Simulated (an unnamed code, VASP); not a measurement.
# Timings for NiSO4: PBE and r²SCAN

The system is a crystal of composition NiSO4. A run at the r²SCAN+U level (12 atoms, 6×6×4 k mesh) took 18 min in VASP, with 1 MPI rank on an AMD EPYC (Zen 5).

Starting cell: 12 atoms, space group Cmcm, edges of 4.763, 4.763 and 6.426 Å, angles of 90°, 90° and 113.7°, 11.12 Å³ per atom. Relaxation of cell and atoms, run with the unnamed code. Further output: populations. Settings: plane waves to 420 eV with PAW; a 6×6×4 k mesh; spin-polarised; started from an earlier run; PBE. Result: relaxed volume 11.12 Å³/atom, gap 1.22 eV.

Another cell: 12 atoms, space group Cmcm, edges of 4.598, 4.598 and 6.336 Å, angles of 90°, 90° and 113.4°, 10.24 Å³ per atom. Single point with forces and stress, computed with VASP 6.6.1. Settings: plane waves to 660 eV with PAW (Ni, O, S); a 6×6×4 k mesh; no spin polarisation. r²SCAN+U (U = 2.48 eV on Ni) took 18 min with 1 MPI rank on an AMD EPYC (Zen 5). Result: gap 0.05 eV, pressure −1.7 GPa, largest force 6.279 eV/Å.

The forces show that the atoms are well away from equilibrium. The time of r²SCAN+U includes a first step with PBE, which took 4.7 min.

Each step of the r²SCAN+U run was launched with `mpirun -np 1 vasp_std > vasp.out`.

Times are wall-clock times, each measured once on a host shared with other jobs, which makes it rough. The unnamed code was a development build of December 2026. Gaps are read on the k mesh, which can miss the band edges. The results hold for the settings shown, and need not be converged.
